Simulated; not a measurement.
# How long does r²SCAN take for LaNi2?

The system is a crystal of composition LaNi2. A relaxation of cell and atoms at the r²SCAN level (6 atoms, 8×8×8 k mesh) took 13 s, on 8 threads of an Intel Xeon Platinum 8259CL (Cascade Lake).

Starting cell: 6 atoms, space group Fd-3m, edges of 5.188 Å, angles of 60°, 16.45 Å³ per atom. Relaxations of cell and atoms, run with an electronic-structure code. Settings: an 8×8×8 k mesh; no spin polarisation.

| Method | Basis | Relaxed volume (Å³/atom) | Gap (eV) | Wall time | Hardware |
| --- | --- | --- | --- | --- | --- |
| PBE | PAW, 420 eV | 16.72 | none | 2.5 s | 8 threads, AMD EPYC 9R45 (Zen 5) |
| PBEsol | PAW, 420 eV | 15.76 | none | 3.5 s | 8 threads, AMD EPYC 9B45 (Zen 5) |
| r²SCAN | PAW, 500 eV | 16.28 | none | 13 s | 8 threads, Intel Xeon Platinum 8259CL (Cascade Lake) |

No ratio to PBE is drawn for r²SCAN, since the runs differ in hardware and settings.

The r²SCAN run was launched with `dft run input.yaml --threads 8 --pin off --max-ram 14336MiB --backend cpu --events-out ev --progress --plain --runs-dir out`.

Times are wall-clock times, each measured once on a shared host, where other jobs can slow it. The times of the program are those of a development build of December 2026. Results belong to these settings; their convergence is not shown here.
